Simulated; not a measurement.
# How long does CCSD(T) take for CH5OSi?

CH5OSi has 8 atoms, and is taken here with a charge of +1 and with spin multiplicity 1. A run at the CCSD(T)/def2-TZVPP level (174 basis functions) finished in 16 s, on 2 threads of an Intel Xeon Platinum 8488C (Sapphire Rapids).

Neighbour distances include: Si–C 1.71 Å, C–O 1.23 Å, Si–H 1.47 Å, O–H 0.99 Å. No bond of normal length joins CH3OSi and H2, which come within 2.85 Å. Single points, computed with an electronic-structure code. Settings: def2-TZVPP (174 functions). Each run used 2 threads of an Intel Xeon Platinum 8488C (Sapphire Rapids).
- PBE-D4: 1.1 s; energy −405.17036 hartree
- r²SCAN-D4: 1.6 s; energy −405.35842 hartree
- B3LYP-D4: 1.4 s; energy −405.48464 hartree
- PBE0-D4: 1.3 s; energy −405.19417 hartree, HOMO–LUMO gap 3.84 eV
- ωB97M-V: 3.5 s; energy −405.37704 hartree
- CCSD(T) (7 frozen orbitals): 16 s; energy −404.78498 hartree, correlation energy −0.56808 hartree

With matching settings and hardware, r²SCAN-D4 took about 1.5 times as long as PBE-D4, ωB97M-V about 3.3 times and CCSD(T) about 15 times.

The CCSD(T) run was launched with `dft run in.yaml --threads 2 --pin off --events-out ev --progress --plain --max-ram 4352MiB`.

Each time is the wall time of a single run on a host shared with other jobs, which makes it rough. The program was a development build of December 2026, and later builds may differ in speed. Unless noted, its times include a search for a lower state from other starts. Results belong to these settings; their convergence is not shown here.
